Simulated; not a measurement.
# The cost of calculations on LaRhIn5

The system is a crystal of composition LaRhIn5. A run at the r²SCAN level (7 atoms, 8×8×6 k mesh) finished in 52 s, on 2 threads of an AMD EPYC 7R43 (Zen 3). Every run below took under a minute.

Cell: 7 atoms, space group P4/mmm, edges of 4.711, 4.711 and 7.642 Å, angles of 90°, 24.23 Å³ per atom. Single points with forces and stress, computed with an electronic-structure code. Settings: no spin polarisation.
- PBE (plane waves to 420 eV with PAW; 4×4×2 mesh): 7.9 s on 1 thread of an Arm Neoverse V1; no gap, pressure 1.6 GPa, largest force 0.217 eV/Å
- r²SCAN (plane waves to 500 eV with PAW; 8×8×6 mesh; also Bader charges and fields on a grid): 52 s on 2 threads of an AMD EPYC 7R43 (Zen 3); no gap, pressure −0.2 GPa, largest force 0.036 eV/Å

No cost ratio is given, since the runs differ in hardware and settings.

The r²SCAN run was launched with `dft run input.yaml --threads 2 --pin off --max-ram 4096MiB --backend cpu --events-out ev --progress --plain --runs-dir out`.

Times are wall-clock times, each measured once on a shared host, where other jobs can slow it. The times of the program are those of a development build of December 2026. Results belong to these settings; their convergence is not shown here.
